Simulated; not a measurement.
# C2H6BrClSi: results and run times by method

C2H6BrClSi (SMILES CC(Cl)[SiH2]Br) has 11 atoms, and is taken here as neutral and with spin multiplicity 1. A run at the r²SCAN-D4/def2-SVP level (126 basis functions) took 4.5 s, on 2 threads of an Intel Xeon at 2.5 GHz (Skylake/Cascade Lake). Every run below took under ten seconds.

Neighbour distances include: Si–Br 2.21 Å, C–Cl 1.81 Å, Si–C 1.91 Å, C–C 1.51 Å. Single points, run with an electronic-structure code. Each one ran with 2 threads of an Intel Xeon at 2.5 GHz (Skylake/Cascade Lake).

| Method | Basis | Energy (hartree) | Wall time | Notes |
| --- | --- | --- | --- | --- |
| r²SCAN-D4 | def2-SVP (126 functions) | −3403.00075 | 4.5 s | no search from other starts |
| HF | STO-3G (52 functions) | −3363.22342 | 0.94 s |  |

No cost ratio is given, since the runs differ in settings.

The r²SCAN-D4/def2-SVP run was launched with `dft run input.yaml --threads 2 --pin off --max-ram 4350MiB --events-out events.jsonl --progress --plain --runs-dir runs`.

Each time is the wall time of a single run on a shared host, where other jobs can slow it. The times of the program are those of a development build of December 2026. Unless noted, its times include a search for a lower state from other starts. The results hold for the settings shown, and need not be converged.
